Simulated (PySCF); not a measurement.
# How long does B3LYP take for C2H4BrFSi?

C2H4BrFSi (SMILES FC=C([SiH3])Br) has 9 atoms, and is taken here as neutral and with spin multiplicity 1. A TDDFT calculation at the B3LYP/def2-SVPD level (160 basis functions) took 33 s in PySCF, on 1 thread of an Arm Neoverse N1. Every run below took under a minute.

Neighbour distances include: C–Br 1.90 Å, Si–C 1.90 Å, C–F 1.34 Å, C–C 1.32 Å. TDDFT calculation with polarisability, computed with PySCF 2.14.0 (with in-house routines). Settings: def2-SVPD (160 functions); density fitting. B3LYP (8 singlets and 3 triplets) took 33 s on 1 thread of an Arm Neoverse N1. Result: lowest singlet excitation 5.14 eV, HOMO–LUMO gap 6.25 eV.

The geometry is the same as above. NMR calculation with field gradients, computed with PySCF 2.14.0 (with in-house routines). Settings: pcSseg-1 (136 functions); density fitting. PBE0 took 24 s on 1 thread of an Arm Neoverse N1. Result: mean C shielding 42.2 ppm, mean H shielding 26.55 ppm, HOMO–LUMO gap 6.81 eV.

Times are wall-clock times, each measured once on a host shared with other jobs, which makes it rough. The results hold for the settings shown, and need not be converged.
